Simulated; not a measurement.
Timings for CH4NOS: HF and r²SCAN

CH4NOS (SMILES OC[N-]S) has 8 atoms, and is taken here with a charge of −1 and with spin multiplicity 1. A run at the r²SCAN-D4/def2-SVPD level (122 basis functions) finished in 2.0 s, on 2 threads of an Arm Neoverse V1. Every run below took under ten seconds.

Neighbour distances include: N–S 1.65 Å, C–O 1.45 Å, C–N 1.40 Å, S–H 1.41 Å. Single points, run with an electronic-structure code. Each run used 2 threads of an Arm Neoverse V1.

Method     Basis                      Energy (hartree)  Wall time  Notes
r²SCAN-D4  def2-SVPD (122 functions)  −568.30138        2.0 s      no search from other starts
HF         STO-3G (28 functions)      −560.22971        0.10 s

No ratio is drawn from the two times, since the runs differ in settings.

The r²SCAN-D4/def2-SVPD run was launched with:
    dft run input.yaml --threads 2 --pin off --max-ram 4350MiB --events-out events.jsonl --progress --plain --runs-dir runs

Each time is the wall time of a single run on a host shared with other jobs, which makes it rough. The program was a development build of December 2026, and later builds may differ in speed. Unless noted, its times include a search for a lower state from other starts. The results hold for the settings shown, and need not be converged.
